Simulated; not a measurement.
# The cost of calculations on SiN2HBr

SiN2HBr has 5 atoms, and is taken here as neutral and with spin multiplicity 1. A run at the r²SCAN-D4/def2-SVP level (83 basis functions) took 1.4 s, on 1 thread of an Intel Xeon 6975P-C (Granite Rapids). Every run below took under ten seconds.

Neighbour distances include: Si–Br 2.61 Å, N–Br 2.37 Å, Si–N 1.81 Å, N–N 1.15 Å. Single points, computed with an electronic-structure code. Each run used 1 thread of an Intel Xeon 6975P-C (Granite Rapids).

| Method | Basis | Energy (hartree) | HOMO–LUMO gap (eV) | Wall time | Notes |
| --- | --- | --- | --- | --- | --- |
| r²SCAN-D4 | def2-SVP (83 functions) | −2973.11750 | 2.48 | 1.4 s | no search from other starts |
| HF | STO-3G (38 functions) | −2938.24982 | – | 0.20 s |  |

No cost ratio is given, since the runs differ in settings.

The r²SCAN-D4/def2-SVP run was launched with `dft run input.yaml --threads 1 --pin off --max-ram 2610MiB --events-out events.jsonl --progress --plain --runs-dir runs`.

Times are wall-clock times, each measured once on a host shared with other jobs, which makes it rough. The program was a development build of December 2026, and later builds may differ in speed. Unless noted, its times include a search for a lower state from other starts. The results hold for the settings shown, and need not be converged.
